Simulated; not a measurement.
# Timings for C4H4O3S: r²SCAN, CCSD(T) and more

C4H4O3S (SMILES O=c1occ(CS)o1) has 12 atoms, and is taken here as neutral and with spin multiplicity 1. A run at the CCSD(T)/def2-SVP level (136 basis functions) finished in 25 s, on 4 threads of an Arm Neoverse V1. Every run below took under a minute.

Neighbour distances include: C–S 1.85 Å, C–O 1.19 to 1.38 Å, C–C 1.34 to 1.48 Å, S–H 1.35 Å. Single points, computed with an electronic-structure code. Each run used 4 threads of an Arm Neoverse V1.
- MP2 (def2-TZVPP, 315 functions; 12 frozen orbitals): 8.4 s; energy −777.56144 hartree, correlation energy −1.48963 hartree
- CCSD(T) (def2-SVP, 136 functions; 12 frozen orbitals): 25 s; energy −776.75853 hartree, correlation energy −1.27369 hartree

No ratio is drawn from the two times, since the runs differ in settings.

Another geometry was used too. Neighbour distances include: C–S 1.85 Å, C–O 1.19 to 1.37 Å, C–C 1.34 to 1.48 Å, S–H 1.33 Å. Single point, run with an electronic-structure code. Settings: def2-SVP (136 functions); no search from other starts. r²SCAN-D4 took 1.8 s on 4 threads of an Arm Neoverse V1. Result: energy −778.04999 hartree.

The CCSD(T)/def2-SVP run was launched with `dft run input.yaml --threads 4 --pin off --max-ram 7830MiB --events-out events.jsonl --progress --plain --runs-dir runs`.

Times are wall-clock times, each measured once on a shared host, where other jobs can slow it. The program was a development build of December 2026, and later builds may differ in speed. Unless noted, its times include a search for a lower state from other starts. Results belong to these settings; their convergence is not shown here.
